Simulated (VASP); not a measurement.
# La16O24F: results and run times by method

The system is a supercell of composition La16O24F. A run at the PBE0 level (41 atoms, 1×1×1 k mesh) needed 34 min in VASP, on one NVIDIA H100 GPU and 4 MPI ranks on an AMD EPYC 7R13 (Zen 3).

Cell: 41 atoms, edges of 7.881, 7.881 and 12.376 Å, angles of 90°, 90° and 120°, 16.24 Å³ per atom. Single points with forces, stress, populations and fields on a grid, computed with VASP 6.6.1. Settings: plane waves to 520 eV with PAW (F, La, O); a 1×1×1 k mesh; spin-polarised; total moment held.
- PBE: 3.5 min on one NVIDIA H100 GPU and 1 MPI rank on an AMD EPYC 7R13 (Zen 3); pressure 2.2 GPa, largest force 0.024 eV/Å, net moment 1.00 μB
- PBE0 (PRECFOCK = Fast): 34 min on one NVIDIA H100 GPU and 4 MPI ranks on an AMD EPYC 7R13 (Zen 3); pressure −0.7 GPa, largest force 0.269 eV/Å, net moment 1.00 μB

No ratio is drawn from the two times, since the runs differ in hardware and settings. The time of PBE0 includes a first step with PBE, which took 10 min. A busy host probably lengthened the run of PBE0.

Each step of the PBE0 run was launched with `mpirun -np 4 vasp_gam > vasp.out`.

Times are wall-clock times, each measured once on a shared host, where other jobs can slow it. Other jobs may have used the GPU too. The 1×1×1 mesh is coarse, and a denser one would cost more. The results hold for the settings shown, and need not be converged.
